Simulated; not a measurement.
# CHLiOZn: results and run times by method

CHLiOZn has 5 atoms, and is taken here as neutral and with spin multiplicity 1. A run at the r²SCAN-D4/def2-SVP level (73 basis functions) finished in 3.9 s, on 1 thread of an Arm Neoverse N1. Every run below took under ten seconds.

Neighbour distances include: Zn–C 2.23 Å, Li–Zn 2.64 Å, C–O 1.15 Å, Li–C 2.19 Å. Single points, computed with an electronic-structure code. Hardware for each run: 1 thread of an Arm Neoverse N1.
- r²SCAN-D4 (def2-SVP, 73 functions; no search from other starts): 3.9 s; energy −1900.31919 hartree
- HF (STO-3G, 34 functions): 2.0 s; energy −1876.31771 hartree

No cost ratio is given, since the runs differ in settings.

The r²SCAN-D4/def2-SVP run was launched with `dft run input.yaml --threads 1 --pin off --max-ram 2610MiB --events-out events.jsonl --progress --plain --runs-dir runs`.

Each time is the wall time of a single run on a host shared with other jobs, which makes it rough. The times of the program are those of a development build of December 2026. Unless noted, its times include a search for a lower state from other starts. Results belong to these settings; their convergence is not shown here.
